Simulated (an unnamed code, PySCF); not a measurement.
KN2: results and run times by method

KN2 has 3 atoms, and is taken here with a charge of +1 and with spin multiplicity 1.

Neighbour distances: K–N 2.91 Å, N–N 1.10 Å. Single points, computed with PySCF 2.14.0 (with in-house routines). Settings: def2-TZVP (95 functions); density fitting. Hardware for each run: 1 thread of an Intel Xeon 6975P-C (Granite Rapids).

Method       Energy (hartree)  HOMO–LUMO gap (eV)  Wall time  Notes
BP86-D3(BJ)  −709.38072        8.37                1.4 s
PBE-D3(BJ)   −708.98928        8.32                1.4 s
M06-L        −709.31465        8.91                2.0 s
HF           −708.00000        17.35               0.21 s
B97-2        −709.35310        11.13               0.62 s
BHandHLYP    −709.27948        13.68               0.57 s
PBE0-D3(BJ)  −709.03340        11.48               1.1 s      also fields on a grid

No ratio to PBE-D3(BJ) is drawn for the higher levels, because of different settings or a very short run.

Another geometry was used too. Neighbour distances: K–N 3.27 Å, N–N 1.09 Å. Single points, computed with the unnamed code. Hardware for each run: 1 thread of an AMD EPYC 9R45 (Zen 5).

Method   Basis                       Energy (hartree)  Correlation energy (hartree)  HOMO–LUMO gap (eV)  Notes
PBE0     def2-TZVPD (110 functions)  −709.03183        –                             10.96               also forces
CCSD(T)  def2-TZVPP (95 functions)   −708.55412        −0.55290                      –                   7 frozen orbitals

Neighbour distances at the start: K–N 2.90 Å, N–N 1.11 Å. Geometry optimisation, run with the unnamed code. Settings: def2-TZVPD (110 functions). MP2 result: energy −708.52797 hartree, correlation energy −0.53138 hartree.

The CCSD(T)/def2-TZVPP run was launched with:
    dft run input.yaml --threads 1 --pin off --max-ram 2610MiB --events-out events.jsonl --progress --plain --runs-dir runs

Times are wall-clock times, each measured once on a shared host, where other jobs can slow it. Results belong to these settings; their convergence is not shown here.
